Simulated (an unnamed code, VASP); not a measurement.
What HSE06 cost for In3GaP4

The system is a periodic cell of composition In3GaP4. A run at the HSE06 level (64 atoms, 1×1×1 shifted k mesh) finished in 46 s in the unnamed code, on one NVIDIA H100 GPU and 4 threads of an AMD EPYC 7R13 (Zen 3).

Cell: 64 atoms, space group P1, edges of 11.535 Å, angles of 90°, 23.98 Å³ per atom. Single point with forces, populations and analysis of states, computed with the unnamed code. Settings: plane waves to 420 eV with PAW; a 1×1×1 shifted k mesh; no spin polarisation; symmetry off. HSE06 took 46 s on one NVIDIA H100 GPU and 4 threads of an AMD EPYC 7R13 (Zen 3). Result: gap 2.53 eV, largest force 0.063 eV/Å.

The cell is the same as above. Single point with forces and stress, computed with VASP 6.6.1. Settings: plane waves to 500 eV with PAW (Ga_d, In_d, P); a 1×1×1 shifted k mesh; no spin polarisation; symmetry off; PBEsol. Result: gap 1.61 eV, pressure 0.0 GPa, largest force 0.023 eV/Å.

The HSE06 run was launched with:
    dft run in.yaml --threads 4 --pin off --max-ram 42750MiB --runs-dir r --events-out ev --progress --plain --backend cuda --devices 0, --max-vram 37GiB

Each time is the wall time of a single run on a host shared with other jobs, which makes it rough. Other jobs may have used the GPU too. The unnamed code was a development build of December 2026, and later builds may differ in speed. Gaps are read on the k mesh, which can miss the band edges. The results hold for the settings shown, and need not be converged.
